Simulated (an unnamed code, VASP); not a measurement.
# What PBE and HSE06 cost for TaAgO3

The system is a crystal of composition TaAgO3. A run at the HSE06 level (5 atoms, 4×4×4 k mesh) finished in 29 s in the unnamed code, on 4 threads of an Intel Xeon at 2.5 GHz (Skylake/Cascade Lake). Every run below took under five minutes.

Cell: 5 atoms, space group Pm-3m, edges of 3.958 Å, angles of 90°, 12.40 Å³ per atom. Single points with forces and stress, computed with the unnamed code. Settings: no spin polarisation.
- PBE (plane waves to 420 eV with PAW; 4×4×4 mesh): 0.99 s on 4 threads of an Intel Xeon at 2.5 GHz (Skylake/Cascade Lake); gap 1.76 eV, pressure 5.8 GPa
- r²SCAN (plane waves to 500 eV with PAW; 6×6×6 mesh; also bands on a path): 2.3 s on 4 threads of an Arm Neoverse V1; gap 2.38 eV, pressure 0.0 GPa
- HSE06 (plane waves to 420 eV with PAW; 4×4×4 mesh): 29 s on 4 threads of an Intel Xeon at 2.5 GHz (Skylake/Cascade Lake); gap 3.45 eV, pressure 0.0 GPa
- PBE0 (plane waves to 420 eV with PAW; 4×4×4 mesh; also bands on a path): 12 s on 4 threads of an AMD EPYC 9R45 (Zen 5); gap 4.18 eV, pressure −0.1 GPa

No ratio to PBE is drawn for r²SCAN, HSE06 or PBE0, because of different hardware or settings or a very short run. From PBE to HSE06 the gap goes from 1.76 to 3.45 eV.

Starting cell: 5 atoms, space group Pm-3m, edges of 3.993 Å, angles of 90°, 12.74 Å³ per atom. Relaxations of cell and atoms, run with VASP 6.6.1. Settings: a 6×6×6 k mesh; no spin polarisation.
- PBEsol (plane waves to 600 eV with PAW (Ag, O, Ta_pv)): relaxed volume 12.36 Å³/atom, gap 1.61 eV
- r²SCAN (plane waves to 660 eV with PAW (Ag, O, Ta_pv)): relaxed volume 12.44 Å³/atom, gap 2.33 eV

No cost ratio is given, since the runs differ in hardware and settings.

The HSE06 run was launched with `dft run input.yaml --threads 4 --pin off --max-ram 4608MiB --backend cpu --events-out ev --progress --plain --runs-dir out`.

Each time is the wall time of a single run on a host shared with other jobs, which makes it rough. The times of the unnamed code are those of a development build of December 2026. Gaps are read on the k mesh, which can miss the band edges. The results hold for the settings shown, and need not be converged.
